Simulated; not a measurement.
# SnSiHCl at 2 levels of theory: results, times and hardware

SnSiHCl has 4 atoms, and is taken here as neutral and with spin multiplicity 1. A run at the r²SCAN-D4/def2-SVP level (67 basis functions) took 4.5 s, on 1 thread of an Intel Xeon at 2.5 GHz (Skylake/Cascade Lake). Every run below took under ten seconds.

Neighbour distances: Sn–Cl 2.68 Å, Sn–Si 2.60 Å, Si–Cl 2.29 Å, Sn–H 1.86 Å. Single points, run with an electronic-structure code. Each run used 1 thread of an Intel Xeon at 2.5 GHz (Skylake/Cascade Lake).

| Method | Basis | Energy (hartree) | HOMO–LUMO gap (eV) | Wall time | Notes |
| --- | --- | --- | --- | --- | --- |
| r²SCAN-D4 | def2-SVP (67 functions) | −964.35881 | 1.34 | 4.5 s | no search from other starts; core potential |
| HF | STO-3G (46 functions) | −6704.01893 | – | 2.8 s |  |

No cost ratio is given, since the runs differ in settings. A busy host probably lengthened the run of HF/STO-3G.

The r²SCAN-D4/def2-SVP run was launched with `dft run input.yaml --threads 1 --pin off --max-ram 2610MiB --events-out events.jsonl --progress --plain --runs-dir runs`.

Times are wall-clock times, each measured once on a host shared with other jobs, which makes it rough. The program was a development build of December 2026, and later builds may differ in speed. Unless noted, its times include a search for a lower state from other starts. Results belong to these settings; their convergence is not shown here.
